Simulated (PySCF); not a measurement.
# How long does PBE0 take for C7H10O?

C7H10O (SMILES C#CC1CCOCC1) has 18 atoms, and is taken here as neutral and with spin multiplicity 1. An NMR calculation at the PBE0/pcSseg-1 level (186 basis functions) took 25 s in PySCF, on 1 thread of an Arm Neoverse V2.

Neighbour distances: C–O 1.41 Å, C–C 1.20 to 1.54 Å, C–H 1.05 to 1.10 Å. NMR calculations with field gradients, run with PySCF 2.14.0 (with in-house routines). Settings: density fitting. Each run used 1 thread of an Arm Neoverse V2.

| Method | Basis | Mean C shielding (ppm) | Mean H shielding (ppm) | HOMO–LUMO gap (eV) | Wall time |
| --- | --- | --- | --- | --- | --- |
| PBE0 | pcSseg-1 (186 functions) | 129.7 | 29.02 | 8.06 | 25 s |
| mPW1PW91 | def2-SVPD (243 functions) | 141.7 | 29.19 | 7.76 | 37 s |

No cost ratio is given, since the runs differ in settings.

Each time is the wall time of a single run on a host shared with other jobs, which makes it rough. The results hold for the settings shown, and need not be converged.
